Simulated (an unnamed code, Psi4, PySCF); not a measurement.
# NO2 at 21 levels of theory: results, times and hardware

NO2 (SMILES O=N[O-]) has 3 atoms, and is taken here with a charge of −1 and with spin multiplicity 1.

Neighbour distances: N–O 1.27 Å. Single points, computed with the unnamed code.

| Method | Basis | Energy (hartree) | Correlation energy (hartree) | Wall time | Hardware | Notes |
| --- | --- | --- | --- | --- | --- | --- |
| PBE-D4 | 6-31G* (45 functions) | −204.92618 | – | 0.46 s | 1 thread, Intel Xeon at 2.7 GHz |  |
| revPBE | 6-31G* (45 functions) | −205.07552 | – | 0.39 s | 1 thread, Intel Xeon at 2.7 GHz |  |
| B97M-V | 6-31G* (45 functions) | −205.06769 | – | 1.3 s | 1 thread, Intel Xeon at 2.7 GHz |  |
| r²SCAN | STO-3G (15 functions) | −202.10011 | – | 1.6 s | 1 thread, Arm Neoverse V1 |  |
| HF | 6-31G* (45 functions) | −204.06004 | – | 0.29 s | 1 thread, Intel Xeon at 2.7 GHz |  |
| B3LYP | 6-31G* (45 functions) | −205.12016 | – | 0.46 s | 1 thread, Intel Xeon at 2.7 GHz |  |
| HSE06 | 6-31G* (45 functions) | −204.89851 | – | 0.51 s | 1 thread, Intel Xeon at 2.7 GHz |  |
| ωB97M-V | 6-31G* (45 functions) | −205.06872 | – | 1.5 s | 1 thread, Intel Xeon at 2.7 GHz |  |
| B2PLYP | 6-31G* (45 functions) | −204.94815 | – | 0.69 s | 1 thread, Intel Xeon at 2.7 GHz | 3 frozen orbitals |
| MP2 | 6-31G* (45 functions) | −204.59723 | −0.53719 | 0.20 s | 1 thread, Intel Xeon at 2.7 GHz | 3 frozen orbitals |
| RPA@PBE | 6-31G* (45 functions) | −204.80499 | −0.77873 | 0.63 s | 1 thread, Intel Xeon at 2.7 GHz | 3 frozen orbitals |
| CCSD(T) | 6-31G* (45 functions) | −204.61648 | −0.55644 | 0.57 s | 1 thread, Intel Xeon at 2.7 GHz | 3 frozen orbitals |
| CCSD(T) | aug-cc-pVDZ (69 functions) | −204.73199 | −0.61443 | 3.9 s | 1 thread, Intel Xeon at 2.5 GHz (Skylake/Cascade Lake) | 3 frozen orbitals |
| CCSDT | STO-3G (15 functions) | −201.34633 | −0.18446 | 0.36 s | 1 thread, Arm Neoverse V1 | 3 frozen orbitals |
| CCSDT(Q) | STO-3G (15 functions) | −201.34689 | −0.18502 | 0.62 s | 1 thread, Arm Neoverse V1 | 3 frozen orbitals |
| CCSDTQ | STO-3G (15 functions) | −201.34674 | −0.18487 | 14 s | 1 thread, Arm Neoverse V1 | 3 frozen orbitals |
| full CI | STO-3G (15 functions) | −201.34672 | – | 0.42 s | 1 thread, Arm Neoverse V1 | 3 frozen orbitals |

On like hardware and at like settings, ωB97M-V/6-31G* took about 1.1 times as long as B97M-V/6-31G*. No ratio to B97M-V/6-31G* is drawn for the other higher levels, because of different hardware or settings or a very short run. MP2/6-31G* gives 97 % of the correlation energy of CCSD(T)/6-31G*.

Neighbour distances at the start: N–O 1.25 Å. Geometry optimisations, computed with the unnamed code. Settings: def2-TZVPPD (117 functions).

| Method | Energy (hartree) | Correlation energy (hartree) | Wall time | Hardware | Notes |
| --- | --- | --- | --- | --- | --- |
| PBE-D4 | −205.05651 | – | 4.8 s | 2 threads, Arm Neoverse V1 |  |
| r²SCAN-D4 | −205.14882 | – | 6.9 s | 2 threads, Arm Neoverse V1 |  |
| B3LYP-D4 | −205.25101 | – | 6.2 s | 2 threads, Arm Neoverse V1 |  |
| B2PLYP | −205.11930 | – | 19 s | 2 threads, Arm Neoverse V1 | 3 frozen orbitals |
| MP2 | −204.86696 | −0.69645 | 26 s | 1 thread, Arm Neoverse N1 | 3 frozen orbitals |

No ratio to PBE-D4 is drawn for the higher levels, because of different hardware or settings or possibly different numbers of steps.

Neighbour distances: N–O 1.27 Å. Single points, run with PySCF 2.14.0.

| Method | Basis | Energy (hartree) | Correlation energy (hartree) | HOMO–LUMO gap (eV) | Hardware | Notes |
| --- | --- | --- | --- | --- | --- | --- |
| PBE | def2-TZVPPD (117 functions) | −205.05520 | – | 2.77 | 1 thread, Arm Neoverse V1 |  |
| r²SCAN | def2-TZVPPD (117 functions) | −205.14804 | – | 3.18 | 1 thread, Arm Neoverse V1 |  |
| B3LYP | def2-TZVPPD (117 functions) | −205.24831 | – | 4.96 | 1 thread, Arm Neoverse V1 |  |
| B2PLYP | def2-TZVPPD (117 functions) | −205.11902 | – | – | 1 thread, Arm Neoverse V1 | 3 frozen orbitals |
| MP2 | STO-3G (15 functions) | −201.31760 | −0.15572 | – | 1 thread, Arm Neoverse V2 | 3 frozen orbitals |
| CISD | STO-3G (15 functions) | −201.32466 | −0.16279 | – | 1 thread, Arm Neoverse V2 | 3 frozen orbitals |
| CCSD(T) | def2-TZVPPD (117 functions) | −204.89140 | −0.72312 | – | 1 thread, Arm Neoverse V1 | 3 frozen orbitals |
| CCSDT(Q) | STO-3G (15 functions) | −201.34689 | −0.18502 | – | 1 thread, Arm Neoverse V2 | 3 frozen orbitals |

The highest filled level lies above zero in at least one run, where the extra charge is then held only by the finite basis.

Neighbour distances: N–O 1.25 Å. Single points, run with Psi4 1.11. Settings: def2-TZVPPD (117 functions).

| Method | Energy (hartree) | Correlation energy (hartree) | HOMO–LUMO gap (eV) | Hardware | Notes |
| --- | --- | --- | --- | --- | --- |
| PBE | −205.05411 | – | 2.93 | 1 thread, AMD EPYC 7R43 (Zen 3) |  |
| r²SCAN | −205.14812 | – | 3.35 | 1 thread, AMD EPYC 7R43 (Zen 3) | also forces |
| HF | −204.17431 | – | 10.71 | 1 thread, Intel Xeon 6975P-C (Granite Rapids) | also forces |
| B3LYP | −205.24881 | – | 5.12 | 1 thread, AMD EPYC 7R43 (Zen 3) |  |
| B2PLYP | −205.11870 | – | – | 1 thread, Intel Xeon 6975P-C (Granite Rapids) | 3 frozen orbitals; density fitting for correlation |
| MP2 | −204.86618 | −0.69187 | – | 1 thread, Intel Xeon 6975P-C (Granite Rapids) | 3 frozen orbitals |
| MP3 | −204.84476 | −0.67045 | – | 1 thread, Intel Xeon Platinum 8259CL (Cascade Lake) | 3 frozen orbitals |
| CCSD(T) | −204.89093 | −0.71662 | – | 1 thread, Intel Xeon 6975P-C (Granite Rapids) | 3 frozen orbitals |

The highest filled level lies above zero in at least one run, where the extra charge is then held only by the finite basis. MP2 gives 97 % of the correlation energy of CCSD(T).

The CCSD(T)/def2-TZVPPD (PySCF) run was launched with `OMP_NUM_THREADS=1 python input.py`.

Times are wall-clock times, each measured once on a host shared with other jobs, which makes it rough. The times of the unnamed code are those of a development build of December 2026. Unless noted, its times include a search for a lower state from other starts. The results hold for the settings shown, and need not be converged.
